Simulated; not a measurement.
# What PBE and r²SCAN cost for NaCaH3

The system is a crystal of composition NaCaH3. A run at the r²SCAN level (10 atoms, 6×6×6 k mesh) needed 3.1 min, on 1 thread of an Arm Neoverse V2. Every run below took under five minutes.

Cell: 10 atoms, space group Imma, edges of 6.043 Å, angles of 119.3°, 88.8° and 122.2°, 15.42 Å³ per atom. Single points with forces, stress, bands on a path, DOS, Bader charges and populations, computed with an electronic-structure code. Settings: a 6×6×6 k mesh; no spin polarisation. Hardware for each run: 1 thread of an Arm Neoverse V2.
- PBE (plane waves to 420 eV with PAW): 2.0 min; gap 2.35 eV, pressure 0.0 GPa, largest force 0.001 eV/Å
- r²SCAN (plane waves to 500 eV with PAW; also fields on a grid): 3.1 min; gap 2.81 eV, pressure −0.3 GPa, largest force 0.020 eV/Å

No ratio is drawn from the two times, since the runs differ in settings.

The r²SCAN run was launched with `dft run input.yaml --threads 1 --pin off --max-ram 2560MiB --backend cpu --events-out ev --progress --plain --runs-dir out`.

Each time is the wall time of a single run on a host shared with other jobs, which makes it rough. The program was a development build of December 2026, and later builds may differ in speed. Gaps are read on the k mesh, which can miss the band edges. Results belong to these settings; their convergence is not shown here.
